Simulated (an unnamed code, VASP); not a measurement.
# What r²SCAN cost for Nb22

The system is an interface cell of composition Nb22. A relaxation of the atoms and part of the cell at the r²SCAN+rVV10 level (22 atoms, 8×4×3 k mesh) needed 35 min in the unnamed code, on 4 threads of an Intel Xeon at 2.5 GHz (Skylake/Cascade Lake).

Starting cell: 22 atoms, edges of 3.296, 7.369 and 18.170 Å, angles of 90°. Relaxation of the atoms and part of the cell, computed with the unnamed code. Settings: plane waves to 500 eV with PAW (an earlier set); an 8×4×3 k mesh; no spin polarisation. r²SCAN+rVV10 took 35 min on 4 threads of an Intel Xeon at 2.5 GHz (Skylake/Cascade Lake). Result: no gap.

Another structure of this composition: 22 atoms, edges of 3.272, 7.317 and 16.411 Å, angles of 90°. Single point with forces and stress, run with VASP 6.6.1. Settings: plane waves to 400 eV with PAW (Nb_sv); a 12×6×4 k mesh; no spin polarisation; PBEsol. Result: no gap, largest force 0.026 eV/Å.

The r²SCAN+rVV10 run was launched with `dft run input.yaml --threads 4 --pin off --max-ram 12288MiB --backend cpu --events-out ev --progress --plain --runs-dir out`.

Times are wall-clock times, each measured once on a shared host, where other jobs can slow it. The unnamed code was a development build of December 2026, and later builds may differ in speed. Results belong to these settings; their convergence is not shown here.
